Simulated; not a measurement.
Timings for C6H5N: r²SCAN and PBE0

C6H5N (SMILES C#Cc1ccc[nH]1) has 12 atoms, and is taken here as neutral and with spin multiplicity 3, which need not be its ground state. A run at the PBE0/def2-SVPD level (180 basis functions) finished in 26 s, on 2 threads of an Intel Xeon at 2.5 GHz (Skylake/Cascade Lake). Every run below took under a minute.

Neighbour distances: C–N 1.37 to 1.38 Å, C–C 1.22 to 1.42 Å, N–H 1.01 Å, C–H 1.07 to 1.09 Å. Single point, run with an electronic-structure code. Settings: def2-SVPD (180 functions); unrestricted. PBE0 took 26 s on 2 threads of an Intel Xeon at 2.5 GHz (Skylake/Cascade Lake). Result: energy −285.66272 hartree.

Another geometry was used too. Neighbour distances: C–N 1.36 to 1.37 Å, C–C 1.20 to 1.40 Å, N–H 1.01 Å, C–H 1.05 to 1.07 Å. Single point, computed with an electronic-structure code. Settings: def2-SVP (123 functions); unrestricted; no search from other starts. r²SCAN-D4 took 9.3 s on 2 threads of an Intel Xeon at 2.5 GHz (Skylake/Cascade Lake). Result: energy −285.81564 hartree.

The PBE0/def2-SVPD run was launched with:
    dft run input.yaml --threads 2 --pin off --max-ram 5220MiB --events-out events.jsonl --progress --plain --runs-dir runs

Each time is the wall time of a single run on a host shared with other jobs, which makes it rough. The times of the program are those of a development build of December 2026. Unless noted, its times include a search for a lower state from other starts. Results belong to these settings; their convergence is not shown here.
